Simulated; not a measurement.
# Timings for C14H18F6MnO6: PBE, RPA@PBE and more

C14H18F6MnO6 has 45 atoms, and is taken here as neutral and with spin multiplicity 6, which need not be its ground state. A run at the RPA@PBE/def2-SVP level (485 basis functions) finished in 11 s, on one NVIDIA H100 GPU and 2 threads of an AMD EPYC 7R13 (Zen 3), building on an earlier run. Every run below took under five minutes.

Neighbour distances include: Mn–O 2.08 to 2.36 Å, C–F 1.35 to 1.36 Å, C–O 1.27 to 1.44 Å, C–C 1.40 to 1.54 Å. Single points, computed with an electronic-structure code. Settings: unrestricted. Each run used one NVIDIA H100 GPU and 2 threads of an AMD EPYC 7R13 (Zen 3).

| Method | Basis | Energy (hartree) | Correlation energy (hartree) | Dipole (D) | Wall time | Notes |
| --- | --- | --- | --- | --- | --- | --- |
| LDA | def2-TZVP (959 functions) | −2732.23301 | – | – | 11 s | no search from other starts; density fitting; started from an earlier run |
| PBE-D4 | def2-TZVP (959 functions) | −2744.62295 | – | 5.58 | 13 s | no search from other starts; density fitting; started from an earlier run; also forces |
| B97M-V | def2-TZVP (959 functions) | −2745.95748 | – | – | 23 s | no search from other starts; density fitting; started from an earlier run |
| r²SCAN-D4 | def2-TZVP (959 functions) | −2745.78385 | – | – | 14 s | no search from other starts; density fitting; started from an earlier run |
| HF | 6-31G (297 functions) | −2735.72889 | – | – | 3.7 s | no search from other starts |
| B3LYP-D4 | 6-31G (297 functions) | −2745.43345 | – | – | 6.0 s | no search from other starts |
| PBE0-D4 | def2-TZVP (959 functions) | −2744.67496 | – | 5.68 | 17 s | no search from other starts; density fitting; started from an earlier run; also forces |
| r²SCAN0-D4 | def2-TZVP (959 functions) | −2745.53882 | – | – | 19 s | no search from other starts; density fitting; started from an earlier run |
| PBE0-DH | def2-mTZVP (611 functions) | −2744.34867 | – | – | 88 s | 31 frozen orbitals; density fitting; also forces |
| MP2 | def2-SVP (485 functions) | −2739.38867 | −4.32708 | – | 8.5 s | 31 frozen orbitals; no search from other starts; started from an earlier run |
| RPA@PBE | def2-SVP (485 functions) | −2741.38859 | −6.65427 | – | 11 s | 31 frozen orbitals; no search from other starts; started from an earlier run |

No ratio to PBE-D4/def2-TZVP is drawn for the higher levels, because of different settings or a start from an earlier run.

The RPA@PBE/def2-SVP run was launched with `dft run in.yaml --threads 2 --pin off --events-out ev --progress --plain --max-ram 31744MiB --backend cuda --devices 0, --max-vram 18GiB`.

Each time is the wall time of a single run on a shared host, where other jobs can slow it. Other jobs may have used the GPU too. The program was a development build of December 2026, and later builds may differ in speed. Unless noted, its times include a search for a lower state from other starts. The results hold for the settings shown, and need not be converged.
